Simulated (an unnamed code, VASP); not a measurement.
# What r²SCAN cost for PbSO3

The system is a periodic cell of composition PbSO3. A relaxation of cell and atoms at the r²SCAN+rVV10 level (10 atoms, 6×6×6 k mesh) needed 73 s in the unnamed code, on 4 threads of an Arm Neoverse V2.

Starting cell: 10 atoms, edges of 6.716 Å, angles of 47.2°, 14.92 Å³ per atom. Relaxation of cell and atoms, run with the unnamed code. Settings: plane waves to 500 eV with PAW; a 6×6×6 k mesh; no spin polarisation. r²SCAN+rVV10 took 73 s on 4 threads of an Arm Neoverse V2. Result: relaxed volume 14.72 Å³/atom, gap 2.81 eV.

The cell is the same as at the start above. Single point with forces and stress, computed with VASP 6.6.1. Settings: plane waves to 600 eV with PAW (O, Pb_d, S); a 4×4×4 k mesh; no spin polarisation; PBEsol. Result: gap 2.54 eV, pressure −0.5 GPa, largest force 0.062 eV/Å.

The r²SCAN+rVV10 run was launched with `dft run input.yaml --threads 4 --pin off --max-ram 4608MiB --backend cpu --events-out ev --progress --plain --runs-dir out`.

Each time is the wall time of a single run on a shared host, where other jobs can slow it. The unnamed code was a development build of December 2026, and later builds may differ in speed. Gaps are read on the k mesh, which can miss the band edges. Results belong to these settings; their convergence is not shown here.
